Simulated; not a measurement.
# Ca3AsBr3 at 2 levels of theory: results, times and hardware

The system is a crystal of composition Ca3AsBr3. A relaxation of cell and atoms at the r²SCAN+rVV10 level (7 atoms, 4×4×4 k mesh) took 73 s, on 4 threads of an Arm Neoverse V1.

Starting cell: 7 atoms, space group Pm-3m, edges of 5.856, 5.855 and 5.855 Å, angles of 90°, 28.68 Å³ per atom. Relaxation of cell and atoms, run with an electronic-structure code. Settings: plane waves to 500 eV with PAW; a 4×4×4 k mesh; no spin polarisation. r²SCAN+rVV10 took 73 s on 4 threads of an Arm Neoverse V1. Result: relaxed volume 29.17 Å³/atom, gap 1.95 eV.

Starting cell: 7 atoms, space group Pm, edges of 6.890, 4.185 and 7.242 Å, angles of 90°, 90.6° and 90°, 29.83 Å³ per atom. Relaxation of cell and atoms, run with an electronic-structure code. Settings: plane waves to 420 eV with PAW; a 4×6×4 k mesh; no spin polarisation. PBEsol took 4.5 min on 4 threads of an Arm Neoverse V1. Result: relaxed volume 28.68 Å³/atom, gap 1.50 eV.

The r²SCAN+rVV10 run was launched with `dft run input.yaml --threads 4 --pin off --max-ram 4608MiB --backend cpu --events-out ev --progress --plain --runs-dir out`.

Times are wall-clock times, each measured once on a host shared with other jobs, which makes it rough. The times of the program are those of a development build of December 2026. Gaps are read on the k mesh, which can miss the band edges. The results hold for the settings shown, and need not be converged.
